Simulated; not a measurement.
CuSe5: results and run times by method

CuSe5 has 6 atoms, and is taken here as neutral and with spin multiplicity 2. A run at the RPA@PBE/def2-SVP level (191 basis functions) needed 11 s, on 4 threads of an Arm Neoverse V2, building on an earlier run. Every run below took under a minute.

Neighbour distances: Se–Se 2.37 to 2.38 Å, Cu–Se 2.27 Å. Single points, computed with an electronic-structure code. Settings: unrestricted; no search from other starts. Hardware for each run: 4 threads of an Arm Neoverse V2.

Method     Basis                     Energy (hartree)  Correlation energy (hartree)  Dipole (D)  Wall time  Notes
PBE-D4     def2-SVP (191 functions)  −13644.72271      –                             0.53        7.0 s      started from an earlier run; also forces
revPBE-D4  def2-SVP (191 functions)  −13645.67794      –                             –           6.5 s      started from an earlier run
r²SCAN-D4  def2-SVP (191 functions)  −13646.70884      –                             –           17 s       started from an earlier run
HF         6-31G (162 functions)     −13636.13585      –                             –           25 s
B3LYP-D4   6-31G (162 functions)     −13646.47957      –                             –           15 s
PBE0-D4    def2-SVP (191 functions)  −13645.07612      –                             –           16 s       started from an earlier run
B2PLYP     def2-SVP (191 functions)  −13644.42635      –                             –           38 s       54 frozen orbitals; started from an earlier run
MP2        def2-SVP (191 functions)  −13637.99516      −1.47306                      –           23 s       54 frozen orbitals; started from an earlier run
RPA@PBE    def2-SVP (191 functions)  −13638.47169      −2.08119                      –           11 s       54 frozen orbitals; started from an earlier run

On like hardware and at like settings, B3LYP-D4/6-31G took about 0.60 times as long as HF/6-31G. A ratio under one can come from fewer iterations or a quieter host. No ratio to HF/6-31G is drawn for the other higher levels, since the runs differ in settings.

The RPA@PBE/def2-SVP run was launched with:
    dft run in.yaml --threads 4 --pin off --events-out ev --progress --plain --max-ram 4787MiB

Each time is the wall time of a single run on a host shared with other jobs, which makes it rough. The program was a development build of December 2026, and later builds may differ in speed. Results belong to these settings; their convergence is not shown here.
